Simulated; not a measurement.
# Timings for SiNH2OF2: HF and r²SCAN

SiNH2OF2 (SMILES NO[Si](F)F) has 7 atoms, and is taken here as neutral and with spin multiplicity 2. A run at the r²SCAN-D4/def2-SVP level (84 basis functions) finished in 2.1 s, on 1 thread of an Intel Xeon 6975P-C (Granite Rapids).

Neighbour distances: Si–F 1.60 to 1.61 Å, Si–O 1.63 Å, N–O 1.41 Å, N–H 1.02 Å. Single points, run with an electronic-structure code. Settings: unrestricted. Each one ran with 1 thread of an Intel Xeon 6975P-C (Granite Rapids).

| Method | Basis | Energy (hartree) | Wall time | Notes |
| --- | --- | --- | --- | --- |
| r²SCAN-D4 | def2-SVP (84 functions) | −619.86900 | 2.1 s | no search from other starts |
| HF | STO-3G (31 functions) | −610.39310 | 0.18 s |  |

No ratio is drawn from the two times, since the runs differ in settings.

The r²SCAN-D4/def2-SVP run was launched with `dft run input.yaml --threads 1 --pin off --max-ram 2610MiB --events-out events.jsonl --progress --plain --runs-dir runs`.

Times are wall-clock times, each measured once on a host shared with other jobs, which makes it rough. The program was a development build of December 2026, and later builds may differ in speed. Unless noted, its times include a search for a lower state from other starts. The results hold for the settings shown, and need not be converged.
